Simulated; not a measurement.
# What PBE and CCSD(T) cost for GeH3SBr

GeH3SBr has 6 atoms, and is taken here as neutral and with spin multiplicity 1. A run at the CCSD(T)/def2-TZVPP level (180 basis functions) took 61 s, on 4 threads of an Arm Neoverse V1.

Neighbour distances: Ge–Br 2.31 Å, Ge–S 2.21 Å, Ge–H 1.53 Å, S–H 1.34 Å. The geometry need not be a minimum. Single points, computed with an electronic-structure code. Each one ran with 4 threads of an Arm Neoverse V1.

| Method | Basis | Energy (hartree) | Correlation energy (hartree) | HOMO–LUMO gap (eV) | Wall time | Notes |
| --- | --- | --- | --- | --- | --- | --- |
| BLYP-D4 | def2-TZVPP (180 functions) | −5051.31562 | – | – | 2.0 s |  |
| PBE-D4 | def2-TZVPP (180 functions) | −5050.36055 | – | – | 1.9 s |  |
| B97M-V | def2-TZVPP (180 functions) | −5050.28385 | – | – | 7.5 s |  |
| r²SCAN-D4 | def2-TZVPP (180 functions) | −5051.18441 | – | – | 4.0 s |  |
| HF | STO-3G (48 functions) | −4991.42278 | – | – | 0.25 s |  |
| B3LYP-D4 | def2-TZVPP (180 functions) | −5051.33678 | – | – | 2.7 s |  |
| PBE0-D4 | def2-TZVPP (180 functions) | −5050.53968 | – | 6.86 | 3.2 s |  |
| ωB97M-V | def2-TZVPP (180 functions) | −5050.94407 | – | – | 8.5 s |  |
| B2PLYP | def2-TZVPP (180 functions) | −5050.35227 | – | – | 5.0 s | 23 frozen orbitals |
| MP2 | def2-QZVPP (338 functions) | −5048.55560 | −1.30622 | – | 16 s | 23 frozen orbitals |
| RPA@PBE | def2-TZVPP (180 functions) | −5048.21145 | −1.12272 | – | 3.9 s | 23 frozen orbitals |
| CCSD(T) | def2-TZVPP (180 functions) | −5047.91246 | −0.76580 | – | 61 s | 23 frozen orbitals |

With matching settings and hardware, B2PLYP/def2-TZVPP took about 2.7 times as long as PBE-D4/def2-TZVPP, RPA@PBE/def2-TZVPP about 2.1 times and CCSD(T)/def2-TZVPP about 33 times. No ratio to PBE-D4/def2-TZVPP is drawn for MP2/def2-QZVPP, since the runs differ in settings.

The CCSD(T)/def2-TZVPP run was launched with `dft run in.yaml --threads 4 --pin off --events-out ev --progress --plain --max-ram 9574MiB`.

Each time is the wall time of a single run on a host shared with other jobs, which makes it rough. The times of the program are those of a development build of December 2026. Unless noted, its times include a search for a lower state from other starts. The results hold for the settings shown, and need not be converged.
